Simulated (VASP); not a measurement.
# Ra2Si at 3 levels of theory: results, times and hardware

The system is a crystal of composition Ra2Si. A run at the r²SCAN level (3 atoms, 8×8×8 k mesh) finished in 5.9 min in VASP, with 1 MPI rank on an Intel Xeon. Every run below took under ten minutes.

Cell: 3 atoms, space group Fm-3m, edges of 5.802 Å, angles of 60°, 46.03 Å³ per atom. Single points, computed with VASP 6.6.1. Settings: an 8×8×8 k mesh; no spin polarisation. Each one ran with 1 MPI rank on an Intel Xeon.
- LDA (plane waves to 500 eV with PAW (Ra_sv, Si)): 60 s; no gap, pressure −1.9 GPa
- PBE (plane waves to 500 eV with PAW (Ra_sv, Si)): 65 s; no gap, pressure 0.0 GPa
- r²SCAN (plane waves to 550 eV with PAW (Ra_sv, Si)): 5.9 min; gap 0.08 eV, pressure 0.1 GPa

No ratio to PBE is drawn for r²SCAN, since the runs differ in settings. The time of r²SCAN includes a first step with PBE, which took 93 s.

Each step of the r²SCAN run was launched with `mpirun -np 1 vasp_std > vasp.out`.

Each time is the wall time of a single run on a host shared with other jobs, which makes it rough. Gaps are read on the k mesh, which can miss the band edges. Results belong to these settings; their convergence is not shown here.
